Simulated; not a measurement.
# CH4GeOS at 11 levels of theory: results, times and hardware

CH4GeOS (SMILES O=[C](S)[GeH3]) has 8 atoms, and is taken here as neutral and with spin multiplicity 1. A run at the CCSD(T)/def2-TZVPP level (208 basis functions) finished in 64 s, on 4 threads of an Arm Neoverse V2. Every run below took under five minutes.

Neighbour distances include: Ge–C 2.01 Å, C–S 1.79 Å, C–O 1.20 Å, Ge–H 1.53 to 1.54 Å. Single points, computed with an electronic-structure code. Hardware for each run: 4 threads of an Arm Neoverse V2.

| Method | Basis | Energy (hartree) | Correlation energy (hartree) | HOMO–LUMO gap (eV) | Dipole (D) | Wall time | Notes |
| --- | --- | --- | --- | --- | --- | --- | --- |
| LDA | def2-TZVPP (208 functions) | −2585.53599 | – | 3.60 | – | 0.75 s |  |
| revPBE-D4 | def2-TZVPP (208 functions) | −2590.73147 | – | 3.67 | – | 1.3 s |  |
| B97M-V | def2-TZVPP (208 functions) | −2590.46517 | – | 4.23 | – | 6.0 s |  |
| r²SCAN-D4 | def2-TZVPP (208 functions) | −2590.88127 | – | 4.06 | 2.80 | 3.1 s | also forces |
| HSE06-D4 | def2-TZVPP (208 functions) | −2590.43603 | – | 5.18 | – | 2.2 s |  |
| PBE0-D4 | def2-TZVPP (208 functions) | −2590.44876 | – | 5.96 | – | 2.0 s |  |
| r²SCANh-D4 | def2-TZVPP (208 functions) | −2590.86217 | – | 4.92 | – | 3.5 s |  |
| PBE-QIDH | def2-TZVPP (208 functions) | −2590.00967 | – | – | – | 3.6 s | 16 frozen orbitals |
| MP2 | def2-QZVPP (393 functions) | −2589.18792 | −1.13468 | – | – | 13 s | 16 frozen orbitals |
| RPA@PBE | def2-TZVPP (208 functions) | −2589.25257 | −1.33160 | – | – | 3.0 s | 16 frozen orbitals |
| CCSD(T) | def2-TZVPP (208 functions) | −2588.88792 | −0.89356 | – | – | 64 s | 16 frozen orbitals |

On like hardware and at like settings, PBE-QIDH/def2-TZVPP took about 2.7 times as long as revPBE-D4/def2-TZVPP, RPA@PBE/def2-TZVPP about 2.3 times and CCSD(T)/def2-TZVPP about 49 times. No ratio to revPBE-D4/def2-TZVPP is drawn for r²SCAN-D4/def2-TZVPP or MP2/def2-QZVPP, since the runs differ in settings.

The CCSD(T)/def2-TZVPP run was launched with `dft run in.yaml --threads 4 --pin off --events-out ev --progress --plain --max-ram 10444MiB`.

Each time is the wall time of a single run on a shared host, where other jobs can slow it. The program was a development build of December 2026, and later builds may differ in speed. Unless noted, its times include a search for a lower state from other starts. The results hold for the settings shown, and need not be converged.
